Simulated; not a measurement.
# ZnGa63O95: results and run times by method

The system is a supercell of composition ZnGa63O95 with a charge of +1 per cell. A run at the HSE06 level (159 atoms, 1×1×1 k mesh) took 22 s, on one NVIDIA H100 GPU and 4 threads of an AMD EPYC 7R13 (Zen 3).

Cell: 159 atoms, edges of 12.456, 12.333 and 11.754 Å, angles of 90°, 103.7° and 90°, 11.03 Å³ per atom. Single points with forces, run with an electronic-structure code. Settings: no spin polarisation. Each run used one NVIDIA H100 GPU and 4 threads of an AMD EPYC 7R13 (Zen 3).
- PBE (plane waves to 420 eV with PAW (an earlier set); 1×1×1 shifted mesh): 3.1 s; gap 2.65 eV, largest force 0.028 eV/Å
- r²SCAN (plane waves to 500 eV with PAW (an earlier set); 1×1×1 mesh): 3.4 s; gap 2.44 eV, largest force 0.270 eV/Å
- HSE06 (plane waves to 420 eV with PAW (an earlier set); 1×1×1 mesh): 22 s; gap 3.63 eV, largest force 0.353 eV/Å

No ratio to PBE is drawn for r²SCAN or HSE06, since the runs differ in settings.

Times are wall-clock times, each measured once on a host shared with other jobs, which makes it rough. Other jobs may have used the GPU too. The program was a development build of December 2026, and later builds may differ in speed. Gaps lie between the cell's highest filled and lowest empty level on the k mesh. Results belong to these settings; their convergence is not shown here.
